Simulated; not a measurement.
# What PBE and r²SCAN cost for Cr3Te2S

The system is a crystal of composition Cr3Te2S. A run at the r²SCAN level (6 atoms, 12×12×4 k mesh) finished in 2.0 min, on 1 thread of an Intel Xeon 6975P-C (Granite Rapids).

Cell: 6 atoms, space group P-3m1, edges of 3.876, 3.876 and 9.615 Å, angles of 90°, 90° and 120°, 20.85 Å³ per atom. Single points with forces, stress and populations, computed with an electronic-structure code. Settings: a 12×12×4 k mesh; spin-polarised. Each one ran with 1 thread of an Intel Xeon 6975P-C (Granite Rapids).

| Method | Basis | Gap (eV) | Pressure (GPa) | Largest force (eV/Å) | Net moment (μB) | Wall time | Notes |
| --- | --- | --- | --- | --- | --- | --- | --- |
| PBE | PAW, 420 eV | none | 0.0 | 0.001 | 11.89 | 2.4 min | also bands on a path, DOS, Bader charges and fields on a grid |
| r²SCAN | PAW, 500 eV | none | 0.7 | 0.133 | 12.00 | 2.0 min |  |

No cost ratio is given, since the runs differ in settings.

The r²SCAN run was launched with `dft run input.yaml --threads 1 --pin off --max-ram 2560MiB --backend cpu --events-out ev --progress --plain --runs-dir out`.

Times are wall-clock times, each measured once on a host shared with other jobs, which makes it rough. The program was a development build of December 2026, and later builds may differ in speed. With spin, its times can include a search for a lower state. Some runs may not have reached the lowest state. Results belong to these settings; their convergence is not shown here.
